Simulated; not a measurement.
# How long does CCSD(T) take for Al2SiH6S?

Al2SiH6S (SMILES [AlH2][S][AlH][SiH3]) has 10 atoms, and is taken here as neutral and with spin multiplicity 1. A run at the CCSD(T)/def2-TZVPP level (252 basis functions) took 10 min, on 2 threads of an Arm Neoverse V1.

Neighbour distances: Al–S 2.15 to 2.24 Å, Al–Si 2.46 Å, Si–H 1.48 to 1.54 Å, Al–H 1.58 to 1.59 Å. Single points, run with an electronic-structure code. Each one ran with 2 threads of an Arm Neoverse V1.

| Method | Basis | Energy (hartree) | Correlation energy (hartree) | HOMO–LUMO gap (eV) | Dipole (D) | Wall time | Notes |
| --- | --- | --- | --- | --- | --- | --- | --- |
| LDA | def2-TZVPP (252 functions) | −1171.55614 | – | 3.40 | – | 3.4 s |  |
| BLYP-D4 | def2-TZVPP (252 functions) | −1176.25064 | – | 3.54 | – | 6.0 s |  |
| B97M-V | def2-TZVPP (252 functions) | −1175.96654 | – | 3.92 | – | 20 s |  |
| r²SCAN-D4 | def2-TZVPP (252 functions) | −1176.13946 | – | 3.97 | 2.32 | 13 s | also forces |
| CAM-B3LYP-D4 | def2-TZVPP (252 functions) | −1176.27276 | – | 7.59 | – | 9.0 s |  |
| HSE06-D4 | def2-TZVPP (252 functions) | −1175.73311 | – | 4.58 | – | 8.5 s |  |
| PBE0-D4 | def2-TZVPP (252 functions) | −1175.76037 | – | 5.34 | – | 8.5 s |  |
| PBE-QIDH | def2-TZVPP (252 functions) | −1175.40417 | – | – | – | 13 s | 20 frozen orbitals |
| MP2 | def2-QZVPP (460 functions) | −1174.43181 | −0.50513 | – | – | 48 s | 20 frozen orbitals |
| RPA@PBE | def2-TZVPP (252 functions) | −1174.73389 | −0.90424 | – | – | 8.5 s | 20 frozen orbitals |
| CCSD(T) | def2-TZVPP (252 functions) | −1174.44650 | −0.55383 | – | – | 10 min | 20 frozen orbitals |

With matching settings and hardware, PBE-QIDH/def2-TZVPP took about 3.7 times as long as LDA/def2-TZVPP, RPA@PBE/def2-TZVPP about 2.5 times and CCSD(T)/def2-TZVPP about 180 times. No ratio to LDA/def2-TZVPP is drawn for r²SCAN-D4/def2-TZVPP or MP2/def2-QZVPP, since the runs differ in settings.

The CCSD(T)/def2-TZVPP run was launched with `dft run in.yaml --threads 2 --pin off --events-out ev --progress --plain --max-ram 4352MiB`.

Times are wall-clock times, each measured once on a shared host, where other jobs can slow it. The times of the program are those of a development build of December 2026. Unless noted, its times include a search for a lower state from other starts. Results belong to these settings; their convergence is not shown here.
